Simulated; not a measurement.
# What MP2 and CCSD(T) cost for C3H8O

C3H8O has 12 atoms, and is taken here with a charge of −1 and with spin multiplicity 2. A run at the CCSD(T)/def2-SVP level (96 basis functions) needed 9.5 min, on 1 thread of an Arm Neoverse V1. Every run below took under ten minutes.

Neighbour distances: C–O 1.40 Å, C–C 1.51 Å, C–H 1.09 to 1.10 Å. Single points, computed with an electronic-structure code. Settings: unrestricted.

| Method | Basis | Energy (hartree) | Correlation energy (hartree) | Wall time | Hardware | Notes |
| --- | --- | --- | --- | --- | --- | --- |
| MP2 | cc-pVDZ (96 functions) | −193.58512 | −0.64402 | 3.6 s | 1 thread, Arm Neoverse V2 | 4 frozen orbitals |
| CCSD(T) | def2-SVP (96 functions) | −193.60373 | −0.72190 | 9.5 min | 1 thread, Arm Neoverse V1 | no frozen orbitals; scalar-relativistic |

No ratio is drawn from the two times, since the runs differ in hardware and settings. The highest filled level lies above zero in at least one run, where the extra charge is then held only by the finite basis.

The CCSD(T)/def2-SVP run was launched with `dft run input.yaml --threads 1 --pin off --max-ram 2610MiB --events-out events.jsonl --progress --plain --runs-dir runs`.

Times are wall-clock times, each measured once on a host shared with other jobs, which makes it rough. The times of the program are those of a development build of December 2026. Unless noted, its times include a search for a lower state from other starts. Results belong to these settings; their convergence is not shown here.
